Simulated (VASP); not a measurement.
# Sr: results and run times by method

The system is a crystal of composition Sr. A run at the r²SCAN level (8 atoms, 4×4×4 k mesh) finished in 7.0 min in VASP, with 1 MPI rank on an Intel Xeon 6975P-C (Granite Rapids). Every run below took under ten minutes.

Cell: 8 atoms, space group Pm-3n, edges of 7.738 Å, angles of 90°, 57.90 Å³ per atom. Single points with fields on a grid, computed with VASP 6.6.1. Settings: plane waves to 520 eV with PAW (Sr_sv); a 4×4×4 k mesh; no spin polarisation.

| Method | Gap (eV) | Pressure (GPa) | Wall time | Hardware |
| --- | --- | --- | --- | --- |
| PBEsol | none | −1.0 | 6.3 min | 1 MPI rank, Intel Xeon |
| r²SCAN | none | −0.2 | 7.0 min | 1 MPI rank, Intel Xeon 6975P-C (Granite Rapids) |

No ratio is drawn from the two times, since the runs differ in hardware and settings. The time of r²SCAN includes a first step with PBE, which took 1.7 min.

Each step of the r²SCAN run was launched with `mpirun -np 1 vasp_std > vasp.out`.

Times are wall-clock times, each measured once on a shared host, where other jobs can slow it. The results hold for the settings shown, and need not be converged.
